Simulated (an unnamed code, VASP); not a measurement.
# The cost of calculations on Ni2Ge

The system is a crystal of composition Ni2Ge. A run at the r²SCAN level (6 atoms, 4×4×4 k mesh) needed 6.9 min in VASP, with 1 MPI rank on an Intel Xeon.

Cell: 6 atoms, space group Fd-3m, edges of 4.847 Å, angles of 60°, 13.42 Å³ per atom. Single points with populations, run with VASP 6.6.1. Settings: a 4×4×4 k mesh; spin-polarised.

| Method | Basis | Gap (eV) | Pressure (GPa) | Wall time | Hardware |
| --- | --- | --- | --- | --- | --- |
| PBE | PAW (Ge_d, Ni), 520 eV | none | 319.2 | 2.9 min | 1 MPI rank, Intel Xeon Platinum 8488C (Sapphire Rapids) |
| r²SCAN | PAW (Ge_d, Ni), 660 eV | none | 310.0 | 6.9 min | 1 MPI rank, Intel Xeon |

No cost ratio is given, since the runs differ in hardware and settings. The time of r²SCAN includes a first step with PBE, which took 2.3 min.

The starting cell is the same as above. Relaxation of cell and atoms, computed with the unnamed code. Settings: plane waves to 500 eV with PAW; a 4×4×4 k mesh; no spin polarisation. r²SCAN result: relaxed volume 42.80 Å³/atom, no gap.

Each step of the r²SCAN (VASP) run was launched with `mpirun -np 1 vasp_std > vasp.out`.

Each time is the wall time of a single run on a host shared with other jobs, which makes it rough. Some runs may not have reached the lowest state. The results hold for the settings shown, and need not be converged.
